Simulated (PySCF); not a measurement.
The cost of calculations on C5H4Li

C5H4Li has 10 atoms, and is taken here with a charge of +1 and with spin multiplicity 1. An NMR calculation at the PBE0/pcSseg-1 level (117 basis functions) needed 5.9 s in PySCF, on 1 thread of an Arm Neoverse V1. Every run below took under ten seconds.

Neighbour distances: C–C 1.22 to 1.44 Å, Li–C 2.13 to 2.51 Å, C–H 1.08 to 1.10 Å. NMR calculation, run with PySCF 2.14.0 (with in-house routines). Settings: pcSseg-1 (117 functions); density fitting. PBE0 took 5.9 s on 1 thread of an Arm Neoverse V1. Result: mean C shielding 121.5 ppm, mean H shielding 28.56 ppm, HOMO–LUMO gap 6.15 eV.

The geometry is the same as above. Single point, run with PySCF 2.14.0 (with in-house routines). Settings: def2-TZVP (193 functions); density fitting. ωB97X-D3(BJ) took 7.9 s on 1 thread of an Arm Neoverse V1. Result: energy −200.29917 hartree, HOMO–LUMO gap 10.18 eV.

Each time is the wall time of a single run on a shared host, where other jobs can slow it. The results hold for the settings shown, and need not be converged.
